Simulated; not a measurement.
Al8Si2: results and run times by method

Al8Si2 has 10 atoms, and is taken here with a charge of −1 and with spin multiplicity 4, which need not be its ground state. A run at the MP2/def2-SVPD level (240 basis functions) needed 24 s, on 4 threads of an Intel Xeon Platinum 8581C (Emerald Rapids), building on an earlier run.

Neighbour distances: Al–Si 2.45 to 2.65 Å, Al–Al 2.60 to 3.00 Å. Single points, computed with an electronic-structure code. Settings: unrestricted; no search from other starts. Hardware for each run: 4 threads of an Intel Xeon Platinum 8581C (Emerald Rapids).

Method      Basis                      Energy (hartree)  Correlation energy (hartree)  Wall time  Notes
PBE-D4      def2-SVP (180 functions)   −2516.46279       –                             6.0 s      started from an earlier run
revPBE-D4   def2-SVP (180 functions)   −2517.30922       –                             7.0 s      started from an earlier run
r²SCAN-D4   def2-SVP (180 functions)   −2517.54216       –                             39 s       started from an earlier run
HF          6-31G (130 functions)      −2512.87120       –                             6.5 s
B3LYP-D4    6-31G (130 functions)      −2518.45966       –                             8.5 s
PBE0-D4     def2-SVP (180 functions)   −2516.66590       –                             15 s       started from an earlier run
r²SCANh-D4  def2-SVP (180 functions)   −2517.51761       –                             28 s       started from an earlier run
MP2         def2-SVPD (240 functions)  −2513.14138       −0.76182                      24 s       50 frozen orbitals; started from an earlier run

With matching settings and hardware, B3LYP-D4/6-31G took about 1.3 times as long as HF/6-31G. No ratio to HF/6-31G is drawn for PBE0-D4/def2-SVP, r²SCANh-D4/def2-SVP or MP2/def2-SVPD, since the runs differ in settings. ⟨S²⟩ of the unrestricted determinant reaches 4.85, against 3.75 for a pure spin state.

The MP2/def2-SVPD run was launched with:
    dft run in.yaml --threads 4 --pin off --events-out ev --progress --plain --max-ram 6963MiB

Times are wall-clock times, each measured once on a host shared with other jobs, which makes it rough. The times of the program are those of a development build of December 2026. Results belong to these settings; their convergence is not shown here.
